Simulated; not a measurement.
VN4H12Br2: results and run times by method

VN4H12Br2 has 19 atoms, and is taken here with a charge of +1 and with spin multiplicity 1. A run at the MP2/def2-TZVP level (337 basis functions) finished in 2.1 min, on 4 threads of an AMD EPYC 7R43 (Zen 3), building on an earlier run. Every run below took under five minutes.

Neighbour distances: V–Br 2.39 Å, V–N 2.18 to 2.23 Å, N–H 1.02 to 1.03 Å. Single points, run with an electronic-structure code. Settings: no search from other starts; started from an earlier run. Hardware for each run: 4 threads of an AMD EPYC 7R43 (Zen 3).

Method     Basis                      Energy (hartree)  Correlation energy (hartree)  HOMO–LUMO gap (eV)  Wall time  Notes
LDA        def2-TZVP (337 functions)  −6307.50755       –                             –                   7.5 s
PBE-D4     def2-TZVP (337 functions)  −6317.36594       –                             –                   12 s
r²SCAN-D4  def2-TZVP (337 functions)  −6318.44764       –                             –                   28 s
HF         STO-3G (86 functions)      −6244.53639       –                             13.94               2.1 s
B3LYP-D4   def2-TZVP (337 functions)  −6318.73447       –                             2.36                45 s
PBE0-D4    def2-TZVP (337 functions)  −6317.56730       –                             2.98                65 s
MP2        def2-TZVP (337 functions)  −6314.40834       −1.82827                      –                   2.1 min    27 frozen orbitals

No ratio to PBE-D4/def2-TZVP is drawn for the higher levels, because of a start from an earlier run.

The MP2/def2-TZVP run was launched with:
    dft run in.yaml --threads 4 --pin off --events-out ev --progress --plain --max-ram 9574MiB

Times are wall-clock times, each measured once on a shared host, where other jobs can slow it. The times of the program are those of a development build of December 2026. The results hold for the settings shown, and need not be converged.
